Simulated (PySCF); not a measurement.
# The cost of calculations on C19H17PS

C19H17PS (SMILES S=P(Cc1ccccc1)(c1ccccc1)c1ccccc1) has 38 atoms, and is taken here as neutral and with spin multiplicity 1. An NMR calculation at the PBE0/pcSseg-2 level (1008 basis functions) finished in 2.8 min in PySCF, on 4 threads of an Arm Neoverse V2. Every run below took under five minutes.

Neighbour distances: P–S 1.96 Å, C–P 1.82 to 1.86 Å, C–C 1.39 to 1.50 Å, C–H 1.09 to 1.10 Å. NMR calculations, run with PySCF 2.14.0 (with in-house routines). Settings: pcSseg-2 (1008 functions); density fitting. Each one ran with 4 threads of an Arm Neoverse V2.
- KT3: 79 s; mean C shielding 56.8 ppm, mean H shielding 24.58 ppm, HOMO–LUMO gap 3.24 eV
- PBE0: 2.8 min; mean C shielding 48.2 ppm, mean H shielding 24.23 ppm, HOMO–LUMO gap 5.04 eV

No ratio is drawn from the two times, since the runs differ in settings.

Times are wall-clock times, each measured once on a shared host, where other jobs can slow it. The results hold for the settings shown, and need not be converged.
